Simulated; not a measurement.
# The cost of calculations on C2H4BI

C2H4BI (SMILES CC=BI) has 8 atoms, and is taken here as neutral and with spin multiplicity 1. A run at the r²SCAN-D4/def2-SVP level (88 basis functions) took 2.3 s, on 1 thread of an Arm Neoverse V1. Every run below took under ten seconds.

Neighbour distances: B–I 2.05 Å, C–C 1.51 Å, B–C 1.38 Å, C–H 1.09 Å. Single points, computed with an electronic-structure code. Each run used 1 thread of an Arm Neoverse V1.
- r²SCAN-D4 (def2-SVP, 88 functions; no search from other starts; core potential): 2.3 s; energy −401.10032 hartree
- HF (STO-3G, 46 functions): 0.50 s; energy −6952.15174 hartree

No ratio is drawn from the two times, since the runs differ in settings.

The r²SCAN-D4/def2-SVP run was launched with `dft run input.yaml --threads 1 --pin off --max-ram 2610MiB --events-out events.jsonl --progress --plain --runs-dir runs`.

Each time is the wall time of a single run on a shared host, where other jobs can slow it. The times of the program are those of a development build of December 2026. Unless noted, its times include a search for a lower state from other starts. Results belong to these settings; their convergence is not shown here.
